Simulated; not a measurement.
EuAu2Cd at 2 levels of theory: results, times and hardware

The system is a crystal of composition EuAu2Cd. A relaxation of cell and atoms at the r²SCAN level (4 atoms, 12×12×12 k mesh) needed 6.1 min, on 1 thread of an Arm Neoverse V2. Every run below took under ten minutes.

Starting cell: 4 atoms, space group Fm-3m, edges of 5.039 Å, angles of 60°, 22.61 Å³ per atom. Relaxations of cell and atoms, computed with an electronic-structure code. Further output: populations. Settings: a 12×12×12 k mesh; spin-polarised.

Method  Basis        Relaxed volume (Å³/atom)  Gap (eV)  Net moment (μB)  Wall time  Hardware
PBE     PAW, 420 eV  23.03                     none      6.90             3.4 min    1 thread, Arm Neoverse V1
r²SCAN  PAW, 500 eV  22.49                     none      6.98             6.1 min    1 thread, Arm Neoverse V2

No cost ratio is given, since the runs differ in hardware and settings.

The r²SCAN run was launched with:
    dft run input.yaml --threads 1 --pin off --max-ram 2560MiB --backend cpu --events-out ev --progress --plain --runs-dir out

Each time is the wall time of a single run on a shared host, where other jobs can slow it. The times of the program are those of a development build of December 2026. With spin, its times can include a search for a lower state. Some runs may not have reached the lowest state. Results belong to these settings; their convergence is not shown here.
